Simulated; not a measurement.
# TaBiO: results and run times by method

The system is a crystal of composition TaBiO. A run at the r²SCAN level (3 atoms, 12×12×6 k mesh) took 33 s, on 1 thread of an Arm Neoverse V2. Every run below took under five minutes.

Cell: 3 atoms, space group P3m1, edges of 3.203, 3.203 and 6.932 Å, angles of 90°, 90° and 120°, 20.53 Å³ per atom. Single points with forces and stress, run with an electronic-structure code. Settings: a 12×12×6 k mesh; no spin polarisation. Hardware for each run: 1 thread of an Arm Neoverse V2.
- PBE (plane waves to 420 eV with PAW; also bands on a path, DOS, Bader charges, populations and fields on a grid): 69 s; no gap, pressure 0.0 GPa, largest force 0.002 eV/Å
- r²SCAN (plane waves to 500 eV with PAW): 33 s; no gap, pressure −2.7 GPa, largest force 0.239 eV/Å

No ratio is drawn from the two times, since the runs differ in settings.

The r²SCAN run was launched with `dft run input.yaml --threads 1 --pin off --max-ram 2560MiB --backend cpu --events-out ev --progress --plain --runs-dir out`.

Each time is the wall time of a single run on a host shared with other jobs, which makes it rough. The times of the program are those of a development build of December 2026. The results hold for the settings shown, and need not be converged.
